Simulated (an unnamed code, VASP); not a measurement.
What PBE and B3LYP cost for Al

The system is a crystal of composition Al. A run at the B3LYP level (1 atom, 5×5×5 k mesh) needed 6.0 s in the unnamed code, on one NVIDIA H100 GPU and 2 threads of an AMD EPYC 7R13 (Zen 3).

Cell: 1 atom, space group Pm-3m, edges of 2.722, 2.722 and 2.721 Å, angles of 90°, 20.16 Å³ per atom. Single points with forces and stress, computed with the unnamed code. Settings: no spin polarisation.

Method   Basis        k mesh    Gap (eV)  Pressure (GPa)  Wall time  Hardware                                            Notes
PBE      PAW, 420 eV  10×10×10  none      0.4             0.45 s     1 thread, Intel Xeon at 2.3 GHz
r²SCAN   PAW, 500 eV  6×6×6     none      −0.7            0.71 s     2 threads, Arm Neoverse V2                          also bands on a path
HF       PAW, 420 eV  5×5×5     none      4.4             2.7 s      2 threads, Arm Neoverse V2                          also fields on a grid
B3LYP    PAW, 420 eV  5×5×5     none      1.8             6.0 s      1 × NVIDIA H100 + 2 threads, AMD EPYC 7R13 (Zen 3)
PBE0     PAW, 420 eV  5×5×5     none      −1.1            7.0 s      1 × NVIDIA H100 + 2 threads, AMD EPYC 7R13 (Zen 3)  also fields on a grid
PBEsol0  PAW, 420 eV  5×5×5     none      −1.8            2.2 s      2 threads, Arm Neoverse V2                          also fields on a grid

At the same numerical settings on the same kind of machine, PBEsol0 took about 0.81 times as long as HF. A ratio under one can come from fewer iterations or a quieter host. No ratio to HF is drawn for B3LYP or PBE0, since the runs differ in hardware or settings.

The cell is the same as above. Single points, run with VASP 6.6.1. Settings: plane waves to 520 eV with PAW (Al); no spin polarisation.

Method  k mesh  Gap (eV)  Pressure (GPa)  Hardware                                               Notes
LDA     6×6×6   none      −2.2            1 MPI rank, AMD EPYC 7R43 (Zen 3)
r²SCAN  6×6×6   none      −0.9            1 MPI rank, AMD EPYC 7R43 (Zen 3)
HF      5×5×5   none      10.0            1 MPI rank, AMD EPYC 7R43 (Zen 3)
PBE0    5×5×5   none      −1.2            1 MPI rank, Intel Xeon Platinum 8259CL (Cascade Lake)  also fields on a grid

The starting cell is the same as above. Relaxation of cell and atoms, run with the unnamed code. Settings: plane waves to 420 eV with PAW; a 5×5×5 k mesh; no spin polarisation. PBE0 took 6.0 s on 2 threads of an Arm Neoverse V2. Result: relaxed volume 19.82 Å³/atom, no gap.

Starting cell: 1 atom, space group Pm-3m, edges of 2.584 Å, angles of 90°, 17.25 Å³ per atom. Relaxations of cell and atoms, run with VASP 6.6.1. Settings: a 6×6×6 k mesh; no spin polarisation.

Method  Basis             Relaxed volume (Å³/atom)  Gap (eV)  Hardware
PBEsol  PAW (Al), 500 eV  19.77                     none      1 MPI rank, AMD EPYC 7R43 (Zen 3)
r²SCAN  PAW (Al), 600 eV  19.78                     none      1 MPI rank, Intel Xeon Platinum 8259CL (Cascade Lake)

Each step of the r²SCAN (VASP, relaxation) run was launched with:
    mpirun -np 1 vasp_std > vasp.out

Each time is the wall time of a single run on a shared host, where other jobs can slow it. Other jobs may have used the GPU too. The unnamed code was a development build of December 2026, and later builds may differ in speed. The 5×5×5 mesh is coarse, and a denser one would cost more. Results belong to these settings; their convergence is not shown here.
